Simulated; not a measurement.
How long does PBE0 take for C9H7CuF6O2?

C9H7CuF6O2 has 25 atoms, and is taken here with a charge of −1 and with spin multiplicity 2. A run at the PBE0-D4/def2-TZVP level (614 basis functions) needed 4.9 s, on one NVIDIA H100 GPU and 2 threads of an AMD EPYC 7R13 (Zen 3). Every run below took under ten seconds.

Neighbour distances include: Cu–O 1.96 Å, Cu–C 1.97 Å, C–F 1.35 Å, C–O 1.27 Å. Single points, computed with an electronic-structure code. Settings: def2-TZVP (614 functions); unrestricted; no search from other starts; density fitting. Each run used one NVIDIA H100 GPU and 2 threads of an AMD EPYC 7R13 (Zen 3).

Method   Energy (hartree)  Wall time  Notes
PBE-D4   −2736.36864       4.8 s      started from an earlier run
LC-ωPBE  −2736.85713       6.0 s      started from an earlier run
PBE0-D4  −2736.36089       4.9 s

No ratio to PBE-D4 is drawn for LC-ωPBE or PBE0-D4, because of different settings or a start from an earlier run. The highest filled level lies above zero in at least one run, where the extra charge is then held only by the finite basis.

The PBE0-D4 run was launched with:
    dft run in.yaml --threads 2 --pin off --events-out ev --progress --plain --max-ram 31744MiB --backend cuda --devices 0, --max-vram 18GiB

Times are wall-clock times, each measured once on a shared host, where other jobs can slow it. Other jobs may have used the GPU too. The times of the program are those of a development build of December 2026. Results belong to these settings; their convergence is not shown here.
